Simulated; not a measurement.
# What PBE and CCSD(T) cost for CH10N2Si2

CH10N2Si2 (SMILES C[SiH](N)[SiH2]N) has 15 atoms, and is taken here as neutral and with spin multiplicity 1. A run at the CCSD(T)/def2-TZVPP level (317 basis functions) took 4.1 s, on one NVIDIA H100 GPU and 2 threads of an AMD EPYC 7R13 (Zen 3).

Neighbour distances include: Si–Si 2.35 Å, Si–N 1.73 Å, Si–C 1.87 Å, Si–H 1.49 to 1.50 Å. Single points, run with an electronic-structure code. Hardware for each run: one NVIDIA H100 GPU and 2 threads of an AMD EPYC 7R13 (Zen 3).

| Method | Basis | Energy (hartree) | Correlation energy (hartree) | HOMO–LUMO gap (eV) | Dipole (D) | Wall time | Notes |
| --- | --- | --- | --- | --- | --- | --- | --- |
| PBE-D4 | def2-TZVPP (317 functions) | −732.26976 | – | 4.83 | 1.58 | 3.4 s | also forces |
| r²SCAN-D4 | def2-TZVPP (317 functions) | −732.62288 | – | 5.48 | 1.58 | 3.7 s | also forces |
| PBE0-D4 | def2-TZVPP (317 functions) | −732.34661 | – | 6.97 | – | 2.9 s |  |
| ωB97M-V | def2-TZVPP (317 functions) | −732.63827 | – | 10.76 | 1.50 | 4.5 s | also forces |
| ωB97X-V | def2-TZVPP (317 functions) | −732.62561 | – | 11.29 | – | 3.8 s |  |
| B2PLYP | def2-TZVPP (317 functions) | −732.38876 | – | – | – | 3.0 s | 13 frozen orbitals |
| MP2 | def2-QZVPP (611 functions) | −731.55622 | −0.92335 | – | – | 6.0 s | 13 frozen orbitals |
| CCSD(T) | def2-TZVPP (317 functions) | −731.56458 | −0.95755 | – | – | 4.1 s | 13 frozen orbitals |

No ratio to PBE-D4/def2-TZVPP is drawn for the higher levels, because of different settings or a GPU on a shared host.

The CCSD(T)/def2-TZVPP run was launched with `dft run in.yaml --threads 2 --pin off --events-out ev --progress --plain --max-ram 22528MiB --backend cuda --devices 0, --max-vram 18GiB`.

Each time is the wall time of a single run on a shared host, where other jobs can slow it. Other jobs may have used the GPU too. The times of the program are those of a development build of December 2026. Unless noted, its times include a search for a lower state from other starts. Results belong to these settings; their convergence is not shown here.
